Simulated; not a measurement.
# The cost of calculations on YAl47N47

The system is a supercell of composition YAl47N47. A run at the HSE06 level (95 atoms, 1×1×1 shifted k mesh) took 42 s, on one NVIDIA H100 GPU and 4 threads of an AMD EPYC 7R13 (Zen 3). Every run below took under a minute.

Cell: 95 atoms, edges of 10.842, 10.842 and 10.035 Å, angles of 90°, 90° and 120°, 10.75 Å³ per atom. Single points with forces, run with an electronic-structure code. Settings: a 1×1×1 shifted k mesh; spin-polarised; total moment held. Each run used one NVIDIA H100 GPU and 4 threads of an AMD EPYC 7R13 (Zen 3).

| Method | Basis | Gap (eV) | Largest force (eV/Å) | Net moment (μB) | Wall time |
| --- | --- | --- | --- | --- | --- |
| r²SCAN | PAW (an earlier set), 500 eV | 1.04 | 0.190 | 1.00 | 9.6 s |
| HSE06 | PAW (an earlier set), 420 eV | 1.46 | 0.257 | 1.00 | 42 s |

No cost ratio is given, since the runs differ in settings.

Each time is the wall time of a single run on a shared host, where other jobs can slow it. Other jobs may have used the GPU too. The program was a development build of December 2026, and later builds may differ in speed. With spin, its times can include a search for a lower state. Gaps lie between the cell's highest filled and lowest empty level on the k mesh. Results belong to these settings; their convergence is not shown here.
